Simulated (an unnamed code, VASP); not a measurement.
# Ti: results and run times by method

The system is a crystal of composition Ti. A relaxation of cell and atoms at the B3LYP level (1 atom, 6×6×6 k mesh) finished in 53 s in the unnamed code, on one NVIDIA H100 GPU and 2 threads of an AMD EPYC 7R13 (Zen 3).

Starting cell: 1 atom, space group Fm-3m, edges of 2.871 Å, angles of 60°, 16.73 Å³ per atom. Relaxations of cell and atoms, computed with the unnamed code. Settings: no spin polarisation.

| Method | Basis | k mesh | Relaxed volume (Å³/atom) | Gap (eV) | Wall time | Hardware | Notes |
| --- | --- | --- | --- | --- | --- | --- | --- |
| PBE | PAW, 420 eV | 11×11×11 | 17.36 | none | 2.3 s | 2 threads, Arm Neoverse V1 |  |
| r²SCAN | PAW, 500 eV | 11×11×11 | 17.35 | none | 4.5 s | 2 threads, Intel Xeon 6975P-C (Granite Rapids) | also fields on a grid |
| HF | PAW, 420 eV | 6×6×6 | 18.85 | none | 53 s | 2 threads, Arm Neoverse V1 |  |
| B3LYP | PAW, 420 eV | 6×6×6 | 17.54 | none | 53 s | 1 × NVIDIA H100 + 2 threads, AMD EPYC 7R13 (Zen 3) |  |
| HSE06 | PAW, 420 eV | 6×6×6 | 17.28 | none | 36 s | 1 × NVIDIA H100 + 2 threads, AMD EPYC 7R13 (Zen 3) |  |
| PBE0 | PAW, 420 eV | 6×6×6 | 17.22 | none | 23 s | 2 threads, Arm Neoverse V1 |  |

No ratio to PBE is drawn for the higher levels, since the runs differ in hardware or settings.

The starting cell is the same as at the start above. Relaxations of cell and atoms, computed with VASP 6.6.1. Settings: plane waves to 600 eV with PAW (Ti_sv); no spin polarisation.

| Method | k mesh | Relaxed volume (Å³/atom) | Gap (eV) | Hardware |
| --- | --- | --- | --- | --- |
| PBE-D3(BJ) | 18×18×18 | 16.40 | none | 1 MPI rank, Intel Xeon Platinum 8488C (Sapphire Rapids) |
| r²SCAN | 18×18×18 | 17.45 | none | 1 MPI rank, Intel Xeon Platinum 8488C (Sapphire Rapids) |
| PBE0 | 6×6×6 | 17.13 | none | 1 MPI rank, AMD EPYC 7R43 (Zen 3) |

The cell relaxes to 17.45 Å³ per atom with r²SCAN, against 16.40 with PBE-D3(BJ).

Each step of the PBE0 (VASP) run was launched with `mpirun -np 1 vasp_std > vasp.out`.

Each time is the wall time of a single run on a shared host, where other jobs can slow it. Other jobs may have used the GPU too. The unnamed code was a development build of December 2026, and later builds may differ in speed. The results hold for the settings shown, and need not be converged.
